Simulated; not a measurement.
# CuSi2H5 at 2 levels of theory: results, times and hardware

CuSi2H5 has 8 atoms, and is taken here as neutral and with spin multiplicity 1. A run at the r²SCAN-D4/def2-SVP level (92 basis functions) finished in 2.5 s, on 1 thread of an Intel Xeon Platinum 8375C (Ice Lake). Every run below took under ten seconds.

Neighbour distances: Cu–Si 2.94 Å, Si–Si 2.24 Å, Cu–H 1.54 to 1.55 Å, Si–H 1.46 to 1.50 Å. Single points, computed with an electronic-structure code. Hardware for each run: 1 thread of an Intel Xeon Platinum 8375C (Ice Lake).
- r²SCAN-D4 (def2-SVP, 92 functions; no search from other starts): 2.5 s; energy −2221.85240 hartree, HOMO–LUMO gap 0.75 eV
- HF (STO-3G, 41 functions): 1.8 s; energy −2194.25413 hartree

No cost ratio is given, since the runs differ in settings.

The r²SCAN-D4/def2-SVP run was launched with `dft run input.yaml --threads 1 --pin off --max-ram 2610MiB --events-out events.jsonl --progress --plain --runs-dir runs`.

Times are wall-clock times, each measured once on a shared host, where other jobs can slow it. The times of the program are those of a development build of December 2026. Unless noted, its times include a search for a lower state from other starts. The results hold for the settings shown, and need not be converged.
